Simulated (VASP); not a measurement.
# How long does r²SCAN take for Ni3Cu?

The system is a crystal of composition Ni3Cu. A run at the r²SCAN level (4 atoms, 12×12×4 k mesh) took 34 min in VASP, with 1 MPI rank on an AMD EPYC (Zen 3).

Cell: 4 atoms, space group Cmmm, edges of 2.428, 2.428 and 7.935 Å, angles of 90°, 90° and 109.9°, 11.00 Å³ per atom. Single points with forces and stress, computed with VASP 6.6.1.

| Method | Basis | k mesh | Gap (eV) | Pressure (GPa) | Largest force (eV/Å) | Net moment (μB) | Wall time | Hardware | Notes |
| --- | --- | --- | --- | --- | --- | --- | --- | --- | --- |
| LDA | PAW (Cu, Ni), 520 eV | 12×12×4 | none | −13.2 | 0.044 | 1.09 | 13 min | 1 MPI rank, Intel Xeon Platinum 8259CL (Cascade Lake) | spin-polarised; also populations |
| PBEsol | PAW (Cu, Ni), 520 eV | 18×18×6 | none | −6.7 | 0.018 | – | 14 min | 1 MPI rank, Intel Xeon Platinum 8259CL (Cascade Lake) | no spin polarisation |
| r²SCAN | PAW (Cu, Ni), 660 eV | 12×12×4 | none | −3.5 | 0.049 | 1.80 | 34 min | 1 MPI rank, AMD EPYC (Zen 3) | spin-polarised; also populations |

No ratio to LDA is drawn for r²SCAN, since the runs differ in hardware and settings. The time of r²SCAN includes a first step with PBE, which took 9.1 min.

Each step of the r²SCAN run was launched with `mpirun -np 1 vasp_std > vasp.out`.

Each time is the wall time of a single run on a host shared with other jobs, which makes it rough. Results belong to these settings; their convergence is not shown here.
